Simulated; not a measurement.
# SnH4O4 at 5 levels of theory: results, times and hardware

SnH4O4 has 9 atoms, and is taken here with a charge of +1 and with spin multiplicity 2. A run at the CCSD(T)/def2-SVP level (102 basis functions) took 52 s, on 4 threads of an Arm Neoverse V1, building on an earlier run. Every run below took under a minute.

Neighbour distances: Sn–O 1.88 to 2.37 Å, O–O 1.45 Å, Sn–H 1.71 Å, O–H 0.97 to 1.05 Å. Single points, run with an electronic-structure code. Settings: unrestricted; core potential. Each one ran with 4 threads of an Arm Neoverse V1.

| Method | Basis | Energy (hartree) | Correlation energy (hartree) | Wall time | Notes |
| --- | --- | --- | --- | --- | --- |
| PBE-D4 | def2-TZVP (198 functions) | −516.99343 | – | 4.3 s | no search from other starts; started from an earlier run |
| r²SCAN-D4 | def2-TZVP (198 functions) | −517.22385 | – | 11 s | no search from other starts; started from an earlier run |
| PBE0-D4 | def2-TZVP (198 functions) | −516.96528 | – | 12 s | no search from other starts; started from an earlier run |
| B2PLYP | def2-SVPD (156 functions) | −516.39605 | – | 31 s | 8 frozen orbitals; also forces |
| CCSD(T) | def2-SVP (102 functions) | −515.31224 | −0.88801 | 52 s | 8 frozen orbitals; no search from other starts; started from an earlier run |

No ratio to PBE-D4/def2-TZVP is drawn for the higher levels, because of different settings or a start from an earlier run.

The CCSD(T)/def2-SVP run was launched with `dft run in.yaml --threads 4 --pin off --events-out ev --progress --plain --max-ram 3916MiB`.

Each time is the wall time of a single run on a host shared with other jobs, which makes it rough. The times of the program are those of a development build of December 2026. Unless noted, its times include a search for a lower state from other starts. The results hold for the settings shown, and need not be converged.
